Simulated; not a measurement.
CuPH3F at 3 levels of theory: results, times and hardware

CuPH3F has 6 atoms, and is taken here as neutral and with spin multiplicity 3, which need not be its ground state. A run at the PBE0-D4/def2-TZVP level (131 basis functions) took 7.0 s, on 4 threads of an Arm Neoverse V2.

Neighbour distances: Cu–P 2.09 Å, Cu–F 1.75 Å, P–H 1.41 Å. Single points, run with an electronic-structure code. Settings: def2-TZVP (131 functions); unrestricted; no search from other starts. Each one ran with 4 threads of an Arm Neoverse V2.

Method     Energy (hartree)  Wall time  Notes
PBE-D4     −2082.95209       3.8 s      started from an earlier run
r²SCAN-D4  −2083.37659       9.0 s      started from an earlier run
PBE0-D4    −2082.98037       7.0 s

No ratio to PBE-D4 is drawn for r²SCAN-D4 or PBE0-D4, because of different settings or a start from an earlier run.

The PBE0-D4 run was launched with:
    dft run in.yaml --threads 4 --pin off --events-out ev --progress --plain --max-ram 3916MiB

Times are wall-clock times, each measured once on a host shared with other jobs, which makes it rough. The times of the program are those of a development build of December 2026. Results belong to these settings; their convergence is not shown here.
